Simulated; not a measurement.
# Timings for In7Al9N16: PBEsol and HSE06

The system is a periodic cell of composition In7Al9N16. A run at the HSE06 level (96 atoms, 1×1×1 k mesh) finished in 6.3 min, on 7 threads of an Arm Neoverse V2. Every run below took under ten minutes.

Cell: 96 atoms, space group P1, edges of 9.869, 11.408 and 10.617 Å, angles of 90°, 12.45 Å³ per atom. Single point with forces, populations and analysis of states, run with an electronic-structure code. Settings: plane waves to 420 eV with PAW; a 1×1×1 k mesh; no spin polarisation. HSE06 took 6.3 min on 7 threads of an Arm Neoverse V2. Result: gap 2.68 eV, largest force 0.172 eV/Å.

Starting cell: 96 atoms, space group P1, edges of 9.900, 11.431 and 10.610 Å, angles of 90°, 12.51 Å³ per atom. Relaxation of the atoms and part of the cell, computed with an electronic-structure code. Further output: populations. Settings: plane waves to 420 eV with PAW; a 1×1×1 shifted k mesh; no spin polarisation; symmetry off. PBEsol took 1.9 min on 7 threads of an Arm Neoverse V2. Result: relaxed volume 12.45 Å³/atom, gap 2.38 eV.

Times are wall-clock times, each measured once on a shared host, where other jobs can slow it. The times of the program are those of a development build of December 2026. Gaps are read on the k mesh, which can miss the band edges. The results hold for the settings shown, and need not be converged.
